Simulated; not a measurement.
# Timings for C5H9NSe: HF and r²SCAN

C5H9NSe (SMILES CC1C=NCC[Se]1) has 16 atoms, and is taken here as neutral and with spin multiplicity 1. A run at the r²SCAN-D4/def2-SVP level (161 basis functions) finished in 2.4 s, on 4 threads of an Arm Neoverse V2. Every run below took under ten seconds.

Neighbour distances: C–Se 1.97 to 1.99 Å, C–N 1.25 to 1.43 Å, C–C 1.50 to 1.53 Å, C–H 1.09 to 1.10 Å. Single points, computed with an electronic-structure code. Hardware for each run: 4 threads of an Arm Neoverse V2.
- r²SCAN-D4 (def2-SVP, 161 functions; no search from other starts): 2.4 s; energy −2651.59781 hartree
- HF (STO-3G, 57 functions): 0.26 s; energy −2619.55558 hartree

No cost ratio is given, since the runs differ in settings.

The r²SCAN-D4/def2-SVP run was launched with `dft run input.yaml --threads 4 --pin off --max-ram 7830MiB --events-out events.jsonl --progress --plain --runs-dir runs`.

Times are wall-clock times, each measured once on a shared host, where other jobs can slow it. The program was a development build of December 2026, and later builds may differ in speed. Unless noted, its times include a search for a lower state from other starts. Results belong to these settings; their convergence is not shown here.
